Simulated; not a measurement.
# CsRhBAs3: results and run times by method

The system is a crystal of composition CsRhBAs3. A run at the r²SCAN level (6 atoms, 12×12×4 k mesh) took 37 s, on 1 thread of an Intel Xeon 6975P-C (Granite Rapids). Every run below took under five minutes.

Cell: 6 atoms, space group P3m1, edges of 3.623, 3.623 and 11.168 Å, angles of 90°, 90° and 120°, 21.16 Å³ per atom. Single points with forces and stress, computed with an electronic-structure code. Settings: a 12×12×4 k mesh; no spin polarisation. Each one ran with 1 thread of an Intel Xeon 6975P-C (Granite Rapids).

| Method | Basis | Gap (eV) | Pressure (GPa) | Largest force (eV/Å) | Wall time | Notes |
| --- | --- | --- | --- | --- | --- | --- |
| PBE | PAW, 420 eV | none | 0.0 | 0.006 | 1.7 min | also bands on a path, DOS, Bader charges and populations |
| r²SCAN | PAW, 500 eV | none | −1.6 | 0.197 | 37 s |  |

No cost ratio is given, since the runs differ in settings.

The r²SCAN run was launched with `dft run input.yaml --threads 1 --pin off --max-ram 2560MiB --backend cpu --events-out ev --progress --plain --runs-dir out`.

Each time is the wall time of a single run on a host shared with other jobs, which makes it rough. The program was a development build of December 2026, and later builds may differ in speed. Results belong to these settings; their convergence is not shown here.
